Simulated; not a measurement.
# The cost of calculations on CH7F3OSi3

CH7F3OSi3 (SMILES O[SiH]([SiH3])[SiH2]C(F)(F)F) has 15 atoms, and is taken here as neutral and with spin multiplicity 1. A run at the CCSD(T)/def2-SVP level (159 basis functions) took 2.2 min, on 2 threads of an Arm Neoverse V1. Every run below took under five minutes.

Neighbour distances include: Si–Si 2.35 to 2.36 Å, Si–O 1.70 Å, Si–C 1.95 Å, C–F 1.35 to 1.37 Å. Single points, run with an electronic-structure code. Hardware for each run: 2 threads of an Arm Neoverse V1.

| Method | Basis | Energy (hartree) | Correlation energy (hartree) | Wall time | Notes |
| --- | --- | --- | --- | --- | --- |
| MP2 | def2-TZVPP (379 functions) | −1283.68541 | −1.51302 | 30 s | 20 frozen orbitals |
| CCSD(T) | def2-SVP (159 functions) | −1282.60380 | −1.26226 | 2.2 min | 20 frozen orbitals |

No cost ratio is given, since the runs differ in settings.

Another geometry was used too. Neighbour distances include: Si–Si 2.31 to 2.33 Å, Si–O 1.64 Å, Si–C 1.95 Å, C–F 1.34 to 1.36 Å. Single point, run with an electronic-structure code. Settings: def2-SVP (159 functions); no search from other starts. r²SCAN-D4 took 5.4 s on 2 threads of an Arm Neoverse V1. Result: energy −1284.71548 hartree, HOMO–LUMO gap 5.28 eV.

The CCSD(T)/def2-SVP run was launched with `dft run input.yaml --threads 2 --pin off --max-ram 5220MiB --events-out events.jsonl --progress --plain --runs-dir runs`.

Times are wall-clock times, each measured once on a host shared with other jobs, which makes it rough. The times of the program are those of a development build of December 2026. Unless noted, its times include a search for a lower state from other starts. Results belong to these settings; their convergence is not shown here.
